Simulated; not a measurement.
# Timings for C7H7O2PRu: PBE, MP2 and more

C7H7O2PRu has 18 atoms, and is taken here as neutral and with spin multiplicity 3, which need not be its ground state. A run at the MP2/def2-SVP level (210 basis functions) took 14 s, on 4 threads of an AMD EPYC 7R43 (Zen 3), building on an earlier run. Every run below took under five minutes.

Neighbour distances include: Ru–P 2.46 Å, Ru–C 1.86 to 2.47 Å, C–O 1.17 Å, C–C 1.42 to 1.45 Å. Single points, run with an electronic-structure code. Settings: unrestricted; no search from other starts. Each one ran with 4 threads of an AMD EPYC 7R43 (Zen 3).

| Method | Basis | Energy (hartree) | Correlation energy (hartree) | Wall time | Notes |
| --- | --- | --- | --- | --- | --- |
| PBE-D4 | def2-TZVP (398 functions) | −857.29370 | – | 20 s | core potential; started from an earlier run |
| r²SCAN-D4 | def2-TZVP (398 functions) | −857.69157 | – | 36 s | core potential; started from an earlier run |
| HF | STO-3G (88 functions) | −5148.15703 | – | 5.5 s |  |
| HSE06-D4 | def2-TZVP (398 functions) | −857.23798 | – | 38 s | core potential; started from an earlier run |
| PBE0-D4 | def2-TZVP (398 functions) | −857.26761 | – | 56 s | core potential; started from an earlier run |
| r²SCAN0-D4 | def2-TZVP (398 functions) | −857.55095 | – | 76 s | core potential; started from an earlier run |
| MP2 | def2-SVP (210 functions) | −855.14635 | −1.89858 | 14 s | 14 frozen orbitals; core potential; started from an earlier run |

No ratio to PBE-D4/def2-TZVP is drawn for the higher levels, because of different settings or a start from an earlier run. ⟨S²⟩ of the unrestricted determinant reaches 2.61, against 2.00 for a pure spin state.

The MP2/def2-SVP run was launched with `dft run in.yaml --threads 4 --pin off --events-out ev --progress --plain --max-ram 6963MiB`.

Each time is the wall time of a single run on a host shared with other jobs, which makes it rough. The program was a development build of December 2026, and later builds may differ in speed. The results hold for the settings shown, and need not be converged.
